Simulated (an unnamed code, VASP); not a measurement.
# How long does r²SCAN take for HgSe2?

The system is a crystal of composition HgSe2. A relaxation of cell and atoms at the r²SCAN level (12 atoms, 6×6×6 k mesh) finished in 3.3 min in the unnamed code, on 2 threads of an Intel Xeon Platinum 8259CL (Cascade Lake).

Starting cell: 12 atoms, space group Pa-3, edges of 6.772 Å, angles of 90°, 25.88 Å³ per atom. Relaxation of cell and atoms, computed with the unnamed code. Settings: plane waves to 500 eV with PAW; a 6×6×6 k mesh; no spin polarisation. r²SCAN took 3.3 min on 2 threads of an Intel Xeon Platinum 8259CL (Cascade Lake). Result: relaxed volume 25.95 Å³/atom, no gap.

Another cell: 12 atoms, space group Pa-3, edges of 6.864 Å, angles of 90°, 26.95 Å³ per atom. Single point with forces and stress, computed with VASP 6.6.1. Settings: plane waves to 520 eV with PAW (Hg, Se); a 6×6×6 k mesh; no spin polarisation; PBE. Result: no gap, pressure 0.1 GPa, largest force 0.008 eV/Å.

The r²SCAN run was launched with `dft run input.yaml --threads 2 --pin off --max-ram 5120MiB --backend cpu --events-out ev --progress --plain --runs-dir out`.

Each time is the wall time of a single run on a shared host, where other jobs can slow it. The unnamed code was a development build of December 2026, and later builds may differ in speed. The results hold for the settings shown, and need not be converged.
